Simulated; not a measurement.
# What PBEsol and HSE06 cost for YGa31As32

The system is a supercell of composition YGa31As32 with a charge of −1 per cell. A run at the HSE06 level (64 atoms, 1×1×1 shifted k mesh) needed 91 s, on one NVIDIA GB200 GPU and 8 threads of an Arm Neoverse V2. Every run below took under five minutes.

Cell: 64 atoms, edges of 11.320 Å, angles of 90°, 22.67 Å³ per atom. Single point with forces, populations and analysis of states, run with an electronic-structure code. Settings: plane waves to 420 eV with PAW; a 1×1×1 shifted k mesh; spin-polarised; symmetry off. HSE06 took 91 s on one NVIDIA GB200 GPU and 8 threads of an Arm Neoverse V2. Result: largest force 0.104 eV/Å.

At one k point in this cell, the results of HSE06 may be off.

Starting cell: 64 atoms, edges of 11.320 Å, angles of 90°, 22.67 Å³ per atom. Its atoms' positions may differ from those above. Relaxation of the atoms, computed with an electronic-structure code. Further output: populations. Settings: plane waves to 420 eV with PAW; a 1×1×1 shifted k mesh; spin-polarised; symmetry off. PBEsol took 11 s on one NVIDIA GB200 GPU and 8 threads of an Arm Neoverse V2. Result: gap 0.04 eV, net moment 0.78 μB.

The HSE06 run was launched with `dft run in.yaml --threads 8 --pin off --max-ram 118750MiB --runs-dir r --events-out ev --progress --plain --backend cuda --devices 0, --max-vram 170GiB`.

Times are wall-clock times, each measured once on a host shared with other jobs, which makes it rough. Other jobs may have used the GPU too. The times of the program are those of a development build of December 2026. With spin, its times can include a search for a lower state. Gaps lie between the cell's highest filled and lowest empty level on the k mesh. The results hold for the settings shown, and need not be converged.
